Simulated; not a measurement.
MoGe: results and run times by method

MoGe has 2 atoms, and is taken here as neutral and with spin multiplicity 7, which need not be its ground state. A run at the CCSDT(Q)/def2-TZVPP level (104 basis functions) finished in 24 s, on one NVIDIA H100 GPU and 2 threads of an AMD EPYC 7R13 (Zen 3). Every run below took under a minute.

Neighbour distances: Mo–Ge 2.46 Å. Single points, computed with an electronic-structure code. Settings: core potential.

Method     Basis                       Energy (hartree)  Correlation energy (hartree)  Dipole (D)  Wall time  Hardware                                            Notes
PBE        def2-TZVPP (104 functions)  −2144.78343       –                             –           4.3 s      1 × NVIDIA H100 + 2 threads, AMD EPYC 7R13 (Zen 3)  unrestricted
r²SCAN     def2-TZVPP (104 functions)  −2145.10460       –                             2.31        7.5 s      1 × NVIDIA H100 + 2 threads, AMD EPYC 7R13 (Zen 3)  unrestricted; also forces
HF         def2-TZVPP (104 functions)  −2142.88129       –                             –           28 s       1 thread, AMD EPYC 7R13 (Zen 3)                     unrestricted
B3LYP      def2-TZVPP (104 functions)  −2145.13698       –                             –           3.5 s      1 × NVIDIA H100 + 2 threads, AMD EPYC 7R13 (Zen 3)  unrestricted
CAM-B3LYP  def2-TZVPP (104 functions)  −2145.13168       –                             –           2.3 s      1 × NVIDIA H100 + 2 threads, AMD EPYC 7R13 (Zen 3)  unrestricted
ωB97M-V    def2-TZVPP (104 functions)  −2144.86068       –                             2.63        4.3 s      1 × NVIDIA H100 + 2 threads, AMD EPYC 7R13 (Zen 3)  unrestricted; also forces
B2PLYP     def2-TZVPP (104 functions)  −2144.47191       –                             –           4.6 s      1 × NVIDIA H100 + 2 threads, AMD EPYC 7R13 (Zen 3)  18 frozen orbitals; unrestricted
MP2        def2-SVP (63 functions)     −2142.71149       −0.14101                      –           8.5 s      1 thread, Arm Neoverse V2                           18 frozen orbitals; restricted open-shell; density fitting
RPA@PBE    def2-TZVPP (104 functions)  −2143.19433       −0.37149                      –           5.5 s      1 × NVIDIA H100 + 2 threads, AMD EPYC 7R13 (Zen 3)  18 frozen orbitals; unrestricted
CCSD(T)    def2-TZVPP (104 functions)  −2143.07632       −0.22087                      –           14 s       1 × NVIDIA H100 + 2 threads, AMD EPYC 7R13 (Zen 3)  18 frozen orbitals; restricted open-shell; also forces
CCSD(T)    def2-QZVPP (170 functions)  −2143.13009       −0.23135                      –           21 s       1 × NVIDIA H100 + 2 threads, AMD EPYC 7R13 (Zen 3)  18 frozen orbitals; restricted open-shell
CCSDT(Q)   def2-TZVPP (104 functions)  −2143.07930       −0.22386                      –           24 s       1 × NVIDIA H100 + 2 threads, AMD EPYC 7R13 (Zen 3)  18 frozen orbitals; restricted open-shell

No ratio to PBE/def2-TZVPP is drawn for the higher levels, because of different hardware or settings or searches for a lower state. ⟨S²⟩ of the unrestricted determinant reaches 12.83, against 12.00 for a pure spin state. CCSDT(Q)/def2-TZVPP lies 2.98 millihartree below CCSD(T)/def2-TZVPP. The T1 diagnostic reaches 0.062, so coupled cluster is less dependable here than usual.

The CCSDT(Q)/def2-TZVPP run was launched with:
    dft run in.yaml --threads 2 --pin off --events-out ev --progress --plain --max-ram 23808MiB --backend cuda --devices 0, --max-vram 18GiB

Times are wall-clock times, each measured once on a host shared with other jobs, which makes it rough. Other jobs may have used the GPU too. The times of the program are those of a development build of December 2026. Unless noted, its times include a search for a lower state from other starts. Results belong to these settings; their convergence is not shown here.
